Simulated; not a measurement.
# CH3FIIn: results and run times by method

CH3FIIn (SMILES F[CH2][InH][I]) has 7 atoms, and is taken here as neutral and with spin multiplicity 3, which need not be its ground state. A run at the CCSD(T)/def2-SVP level (95 basis functions) took 6.7 min, on 1 thread of an Arm Neoverse V2. Every run below took under ten minutes.

Neighbour distances include: In–I 2.68 Å, In–C 2.17 Å, C–F 1.38 Å, In–H 1.71 Å. Single points, run with an electronic-structure code. Settings: def2-SVP (95 functions); unrestricted; core potential. Each run used 1 thread of an Arm Neoverse V2.

| Method | Energy (hartree) | Correlation energy (hartree) | Wall time | Notes |
| --- | --- | --- | --- | --- |
| BLYP | −627.21818 | – | 31 s |  |
| PBE | −627.19390 | – | 33 s |  |
| r²SCAN | −627.47141 | – | 54 s |  |
| HF | −624.66085 | – | 55 s |  |
| B3LYP | −627.50709 | – | 42 s |  |
| PBE0 | −627.21416 | – | 42 s |  |
| ωB97M-V | −627.20698 | – | 5.7 min |  |
| B2PLYP | −626.65504 | – | 53 s | 10 frozen orbitals |
| MP2 | −625.17475 | −0.51390 | 56 s | 10 frozen orbitals |
| RPA@PBE | −625.47761 | −0.88140 | 64 s | 10 frozen orbitals |
| CCSD(T) | −625.23379 | −0.57294 | 6.7 min | 10 frozen orbitals |

No ratio to PBE is drawn for the higher levels, because of different settings or searches for a lower state. MP2 gives 90 % of the correlation energy of CCSD(T).

The CCSD(T) run was launched with `dft run in.yaml --threads 1 --pin off --max-ram 2610MiB --events-out events.jsonl --progress --plain --runs-dir runs`.

Each time is the wall time of a single run on a shared host, where other jobs can slow it. The times of the program are those of a development build of December 2026. Unless noted, its times include a search for a lower state from other starts. The results hold for the settings shown, and need not be converged.
